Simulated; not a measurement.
# The cost of calculations on C2H4GaIO

C2H4GaIO (SMILES [I][GaH][CH]1CO1) has 9 atoms, and is taken here as neutral and with spin multiplicity 1. A run at the CCSD(T)/def2-TZVPP level (247 basis functions) needed 6.7 min, on 4 threads of an Arm Neoverse V1. Every run below took under ten minutes.

Neighbour distances include: Ga–I 2.49 Å, Ga–C 1.97 Å, C–O 1.40 to 1.43 Å, C–C 1.47 Å. Single points, run with an electronic-structure code. Settings: core potential. Hardware for each run: 4 threads of an Arm Neoverse V1.

| Method | Basis | Energy (hartree) | Correlation energy (hartree) | HOMO–LUMO gap (eV) | Dipole (D) | Wall time | Notes |
| --- | --- | --- | --- | --- | --- | --- | --- |
| LDA | def2-TZVPP (247 functions) | −2371.75752 | – | 3.35 | – | 1.5 s |  |
| BLYP-D4 | def2-TZVPP (247 functions) | −2376.44289 | – | 3.42 | – | 2.6 s |  |
| B97M-V | def2-TZVPP (247 functions) | −2376.05805 | – | 3.92 | – | 13 s |  |
| r²SCAN-D4 | def2-TZVPP (247 functions) | −2376.48747 | – | 3.97 | 2.59 | 6.5 s | also forces |
| HSE06-D4 | def2-TZVPP (247 functions) | −2376.04648 | – | 4.75 | – | 5.5 s |  |
| PBE0-D4 | def2-TZVPP (247 functions) | −2376.05674 | – | 5.50 | – | 4.4 s |  |
| ωB97X-V | def2-TZVPP (247 functions) | −2376.22720 | – | 9.65 | – | 11 s |  |
| PBE-QIDH | def2-TZVPP (247 functions) | −2375.53633 | – | – | – | 8.5 s | 16 frozen orbitals |
| MP2 | def2-QZVPP (462 functions) | −2374.68258 | −1.74273 | – | – | 28 s | 16 frozen orbitals |
| RPA@PBE | def2-TZVPP (247 functions) | −2374.66546 | −1.84762 | – | – | 7.5 s | 16 frozen orbitals |
| CCSD(T) | def2-TZVPP (247 functions) | −2374.20410 | −1.31229 | – | – | 6.7 min | 16 frozen orbitals |

At the same numerical settings on the same kind of machine, PBE-QIDH/def2-TZVPP took about 5.7 times as long as LDA/def2-TZVPP, RPA@PBE/def2-TZVPP about 5.0 times and CCSD(T)/def2-TZVPP about 270 times. No ratio to LDA/def2-TZVPP is drawn for r²SCAN-D4/def2-TZVPP or MP2/def2-QZVPP, since the runs differ in settings.

The CCSD(T)/def2-TZVPP run was launched with `dft run in.yaml --threads 4 --pin off --events-out ev --progress --plain --max-ram 10444MiB`.

Each time is the wall time of a single run on a shared host, where other jobs can slow it. The program was a development build of December 2026, and later builds may differ in speed. Unless noted, its times include a search for a lower state from other starts. The results hold for the settings shown, and need not be converged.
